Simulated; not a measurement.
How long does HSE06 take for Pb16Te3Se13?

The system is a periodic cell of composition Pb16Te3Se13. A run at the HSE06 level (64 atoms, 1×1×1 k mesh) needed 69 s, on one NVIDIA GB300 GPU and 8 threads of an Arm Neoverse V2.

Cell: 64 atoms, space group P1, edges of 12.338 Å, angles of 90°, 29.35 Å³ per atom. Single point with forces, populations and analysis of states, computed with an electronic-structure code. Settings: plane waves to 420 eV with PAW; a 1×1×1 k mesh; no spin polarisation. HSE06 took 69 s on one NVIDIA GB300 GPU and 8 threads of an Arm Neoverse V2. Result: gap 0.56 eV, largest force 0.167 eV/Å.

Starting cell: 64 atoms, space group P1, edges of 12.329 Å, angles of 90°, 29.28 Å³ per atom. Relaxation of the atoms and part of the cell, run with an electronic-structure code. Further output: populations. Settings: plane waves to 420 eV with PAW; a 1×1×1 shifted k mesh; no spin polarisation; symmetry off. PBEsol took 9.4 s on one NVIDIA GB300 GPU and 8 threads of an Arm Neoverse V2. Result: relaxed volume 29.35 Å³/atom, gap 1.13 eV.

The HSE06 run was launched with:
    dft run in.yaml --threads 8 --pin off --max-ram 118750MiB --runs-dir r --events-out ev --progress --plain --backend cuda --devices 0,

Times are wall-clock times, each measured once on a host shared with other jobs, which makes it rough. Other jobs may have used the GPU too. The program was a development build of December 2026, and later builds may differ in speed. Gaps are read on the k mesh, which can miss the band edges. The results hold for the settings shown, and need not be converged.
